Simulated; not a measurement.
# Timings for Rh2ZnGe: PBE and r²SCAN

The system is a crystal of composition Rh2ZnGe. A relaxation of cell and atoms at the r²SCAN level (4 atoms, 14×14×14 k mesh) finished in 1.8 min, on 1 thread of an Arm Neoverse V2. Every run below took under five minutes.

Starting cell: 4 atoms, space group Fm-3m, edges of 4.287 Å, angles of 60°, 13.93 Å³ per atom. Relaxations of cell and atoms, computed with an electronic-structure code. Settings: a 14×14×14 k mesh; no spin polarisation.
- PBE (plane waves to 420 eV with PAW): 28 s on 1 thread of an Intel Xeon Platinum 8488C (Sapphire Rapids); relaxed volume 13.90 Å³/atom, no gap
- r²SCAN (plane waves to 500 eV with PAW): 1.8 min on 1 thread of an Arm Neoverse V2; relaxed volume 13.47 Å³/atom, no gap

No cost ratio is given, since the runs differ in hardware and settings.

The r²SCAN run was launched with `dft run input.yaml --threads 1 --pin off --max-ram 2560MiB --backend cpu --events-out ev --progress --plain --runs-dir out`.

Times are wall-clock times, each measured once on a shared host, where other jobs can slow it. The times of the program are those of a development build of December 2026. Results belong to these settings; their convergence is not shown here.
